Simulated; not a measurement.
How long does CCSD(T) take for C6H16F2N2Zr?

C6H16F2N2Zr has 27 atoms, and is taken here as neutral and with spin multiplicity 1. A run at the CCSD(T)/def2-TZVPP level (590 basis functions) finished in 92 s, on one NVIDIA H100 GPU and 11 threads of an AMD EPYC 7R13 (Zen 3).

Neighbour distances include: Zr–F 1.93 Å, Zr–N 2.02 to 2.03 Å, Zr–C 2.89 to 3.12 Å, C–N 1.44 to 1.45 Å. Single points, computed with an electronic-structure code. Settings: core potential. Hardware for each run: one NVIDIA H100 GPU and 11 threads of an AMD EPYC 7R13 (Zen 3).

Method      Basis                        Energy (hartree)  Correlation energy (hartree)  HOMO–LUMO gap (eV)  Dipole (D)  Wall time  Notes
LDA         def2-TZVPP (590 functions)   −590.46548        –                             3.96                –           2.3 s
BLYP-D4     def2-TZVPP (590 functions)   −594.81481        –                             4.07                –           2.0 s
B97M-V      def2-TZVPP (590 functions)   −594.91344        –                             4.58                –           3.1 s
r²SCAN-D4   def2-TZVPP (590 functions)   −594.72551        –                             4.49                2.94        2.7 s      also forces
HSE06-D4    def2-TZVPP (590 functions)   −594.34514        –                             5.47                –           2.3 s
PBE0-D4     def2-TZVPP (590 functions)   −594.37653        –                             6.25                –           2.0 s
r²SCANh-D4  def2-TZVPP (590 functions)   −594.68244        –                             5.31                –           2.4 s
B2PLYP      def2-TZVPP (590 functions)   −594.47865        –                             –                   –           3.6 s      10 frozen orbitals
MP2         def2-QZVPP (1131 functions)  −593.84964        −2.53991                      –                   –           6.5 s      10 frozen orbitals
RPA@PBE     def2-TZVPP (590 functions)   −594.85962        −3.72576                      –                   –           4.5 s      10 frozen orbitals
CCSD(T)     def2-TZVPP (590 functions)   −593.78778        −2.50784                      –                   –           92 s       10 frozen orbitals

No ratio to LDA/def2-TZVPP is drawn for the higher levels, because of different settings or a GPU on a shared host.

The CCSD(T)/def2-TZVPP run was launched with:
    dft run in.yaml --threads 11 --pin off --events-out ev --progress --plain --max-ram 120832MiB --backend cuda --devices 0, --max-vram 75GiB

Times are wall-clock times, each measured once on a host shared with other jobs, which makes it rough. The times of the program are those of a development build of December 2026. Unless noted, its times include a search for a lower state from other starts. The results hold for the settings shown, and need not be converged.
